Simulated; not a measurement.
# W4: results and run times by method

W4 has 4 atoms, and is taken here with a charge of +1 and with spin multiplicity 2. A run at the RPA@PBE/def2-TZVP level (160 basis functions) finished in 12 s, on 4 threads of an Arm Neoverse V2, building on an earlier run.

Neighbour distances: W–W 2.22 to 2.61 Å. Single points, run with an electronic-structure code. Settings: def2-TZVP (160 functions); unrestricted; no search from other starts; core potential; started from an earlier run. Each run used 4 threads of an Arm Neoverse V2.

| Method | Energy (hartree) | Correlation energy (hartree) | Wall time | Notes |
| --- | --- | --- | --- | --- |
| BLYP-D4 | −267.99695 | – | 14 s |  |
| revPBE-D4 | −268.34383 | – | 14 s |  |
| r²SCAN-D4 | −268.13330 | – | 32 s |  |
| B3LYP-D4 | −268.06621 | – | 18 s |  |
| PBE0-D4 | −267.93673 | – | 18 s |  |
| B2PLYP | −267.48559 | – | 17 s | no frozen orbitals |
| MP2 | −266.47939 | −1.36964 | 10 s | no frozen orbitals |
| RPA@PBE | −267.06780 | −2.21101 | 12 s | no frozen orbitals |

No ratio to BLYP-D4 is drawn for the higher levels, because of a start from an earlier run. ⟨S²⟩ of the unrestricted determinant reaches 6.68, against 0.75 for a pure spin state.

The RPA@PBE run was launched with `dft run in.yaml --threads 4 --pin off --events-out ev --progress --plain --max-ram 3916MiB`.

Each time is the wall time of a single run on a host shared with other jobs, which makes it rough. The program was a development build of December 2026, and later builds may differ in speed. Results belong to these settings; their convergence is not shown here.
